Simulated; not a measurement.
# What HF and r²SCAN cost for GaAlSnH2F2

GaAlSnH2F2 has 7 atoms, and is taken here as neutral and with spin multiplicity 1. A run at the r²SCAN-D4/def2-SVP level (114 basis functions) needed 1.3 s, on 2 threads of an Intel Xeon 6975P-C (Granite Rapids).

Neighbour distances: Al–Sn 2.53 Å, Al–F 1.82 Å, Sn–H 1.81 Å. No bond of normal length joins AlSnH2F2 and Ga, which come within 2.26 Å. Single points, computed with an electronic-structure code. Each one ran with 2 threads of an Intel Xeon 6975P-C (Granite Rapids).

| Method | Basis | Energy (hartree) | HOMO–LUMO gap (eV) | Wall time | Notes |
| --- | --- | --- | --- | --- | --- |
| r²SCAN-D4 | def2-SVP (114 functions) | −2582.08066 | 1.89 | 1.3 s | no search from other starts; core potential |
| HF | STO-3G (66 functions) | −8300.39381 | – | 3.6 s |  |

No ratio is drawn from the two times, since the runs differ in settings.

The r²SCAN-D4/def2-SVP run was launched with `dft run input.yaml --threads 2 --pin off --max-ram 4350MiB --events-out events.jsonl --progress --plain --runs-dir runs`.

Times are wall-clock times, each measured once on a host shared with other jobs, which makes it rough. The times of the program are those of a development build of December 2026. Unless noted, its times include a search for a lower state from other starts. Results belong to these settings; their convergence is not shown here.
